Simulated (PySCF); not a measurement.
# How long does PBE0 take for C6H13N?

C6H13N (SMILES C=C(C)C(C)NC) has 20 atoms, and is taken here as neutral and with spin multiplicity 1. An NMR calculation at the PBE0/pcSseg-1 level (184 basis functions) needed 21 s in PySCF, on 1 thread of an Arm Neoverse V2. Every run below took under five minutes.

Neighbour distances: C–N 1.45 to 1.46 Å, C–C 1.32 to 1.53 Å, N–H 1.02 Å, C–H 1.08 to 1.11 Å. NMR calculations, computed with PySCF 2.14.0 (with in-house routines). Settings: density fitting. Each one ran with 1 thread of an Arm Neoverse V2.
- PW91 (ANO-RCC-VDZP, 163 functions): 99 s; mean C shielding 117.9 ppm, mean H shielding 29.32 ppm, HOMO–LUMO gap 4.66 eV
- PBE0 (pcSseg-1, 184 functions; also field gradients): 21 s; mean C shielding 116.5 ppm, mean H shielding 29.38 ppm, HOMO–LUMO gap 7.07 eV

No cost ratio is given, since the runs differ in settings.

Times are wall-clock times, each measured once on a host shared with other jobs, which makes it rough. Results belong to these settings; their convergence is not shown here.
